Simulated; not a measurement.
# The cost of calculations on Mg2H

Mg2H has 3 atoms, and is taken here as neutral and with spin multiplicity 6, which need not be its ground state. A run at the CCSDT(Q)/aug-cc-pVDZ level (63 basis functions) took 13 s, on 1 thread of an Arm Neoverse V2. Every run below took under a minute.

Neighbour distances: Mg–Mg 2.84 Å, Mg–H 1.85 Å. Single points, run with an electronic-structure code.

| Method | Basis | Energy (hartree) | Correlation energy (hartree) | Wall time | Hardware | Notes |
| --- | --- | --- | --- | --- | --- | --- |
| PBE | aug-cc-pVDZ (63 functions) | −400.18360 | – | 2.6 s | 1 thread, Arm Neoverse V2 | unrestricted |
| r²SCAN | aug-cc-pVDZ (63 functions) | −400.39243 | – | 5.5 s | 1 thread, Arm Neoverse V2 | unrestricted |
| HF | aug-cc-pVDZ (63 functions) | −399.55433 | – | 0.64 s | 1 thread, Arm Neoverse V2 | unrestricted |
| B3LYP | aug-cc-pVDZ (63 functions) | −400.45947 | – | 3.4 s | 1 thread, Arm Neoverse V2 | unrestricted |
| PBE0 | aug-cc-pVDZ (63 functions) | −400.22721 | – | 3.3 s | 1 thread, Arm Neoverse V2 | unrestricted |
| ωB97M-V | aug-cc-pVDZ (63 functions) | −400.37362 | – | 15 s | 1 thread, Arm Neoverse V2 | unrestricted |
| B2PLYP | aug-cc-pVDZ (63 functions) | −400.18931 | – | 3.3 s | 1 thread, Arm Neoverse V2 | 10 frozen orbitals; unrestricted |
| RPA@PBE | aug-cc-pVDZ (63 functions) | −399.63947 | −0.09501 | 3.1 s | 1 thread, Arm Neoverse V2 | 10 frozen orbitals; unrestricted |
| CCSD(T) | aug-cc-pVDZ (63 functions) | −399.58018 | −0.02585 | 2.2 s | 1 thread, Arm Neoverse V2 | 10 frozen orbitals; unrestricted |
| CCSD(T) | def2-QZVPP (156 functions) | −399.59955 | −0.02893 | 6.5 s | 4 threads, Arm Neoverse V2 | 10 frozen orbitals; unrestricted |
| CCSDT | aug-cc-pVDZ (63 functions) | −399.58043 | −0.02614 | 11 s | 1 thread, Arm Neoverse V2 | 10 frozen orbitals; restricted open-shell |
| CCSDT(Q) | aug-cc-pVDZ (63 functions) | −399.58048 | −0.02615 | 13 s | 1 thread, Arm Neoverse V2 | 10 frozen orbitals; unrestricted |

No ratio to PBE/aug-cc-pVDZ is drawn for the higher levels, because of different hardware or settings or searches for a lower state. CCSDT(Q)/aug-cc-pVDZ lies 0.30 millihartree below CCSD(T)/aug-cc-pVDZ.

The CCSDT(Q)/aug-cc-pVDZ run was launched with `dft run in.yaml --threads 1 --pin off --events-out ev --progress --plain --max-ram 2393MiB`.

Times are wall-clock times, each measured once on a host shared with other jobs, which makes it rough. The times of the program are those of a development build of December 2026. Unless noted, its times include a search for a lower state from other starts. Results belong to these settings; their convergence is not shown here.
